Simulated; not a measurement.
# C4H6N2O: results and run times by method

C4H6N2O (SMILES OCc1c[nH]cn1) has 13 atoms, and is taken here as neutral and with spin multiplicity 1. A run at the CCSD(T)/def2-SVP level (128 basis functions) finished in 26 s, on 2 threads of an Intel Xeon at 2.7 GHz.

Neighbour distances include: C–O 1.40 Å, C–N 1.31 to 1.37 Å, C–C 1.37 to 1.50 Å, O–H 0.97 Å. Single points, run with an electronic-structure code. Each one ran with 2 threads of an Intel Xeon at 2.7 GHz.

| Method | Basis | Energy (hartree) | Correlation energy (hartree) | Wall time | Notes |
| --- | --- | --- | --- | --- | --- |
| MP2 | def2-TZVPP (301 functions) | −340.12836 | −1.28687 | 13 s | 7 frozen orbitals |
| CCSD(T) | def2-SVP (128 functions) | −339.57255 | −1.11903 | 26 s | 7 frozen orbitals |

No cost ratio is given, since the runs differ in settings.

Another geometry was used too. Neighbour distances include: C–O 1.40 Å, C–N 1.30 to 1.37 Å, C–C 1.37 to 1.49 Å, O–H 0.97 Å. Single point, computed with an electronic-structure code. Settings: def2-SVP (128 functions); no search from other starts. r²SCAN-D4 took 2.5 s on 2 threads of an Intel Xeon at 2.7 GHz. Result: energy −340.31276 hartree.

The CCSD(T)/def2-SVP run was launched with `dft run input.yaml --threads 2 --pin off --max-ram 4350MiB --events-out events.jsonl --progress --plain --runs-dir runs`.

Times are wall-clock times, each measured once on a shared host, where other jobs can slow it. The program was a development build of December 2026, and later builds may differ in speed. Unless noted, its times include a search for a lower state from other starts. The results hold for the settings shown, and need not be converged.
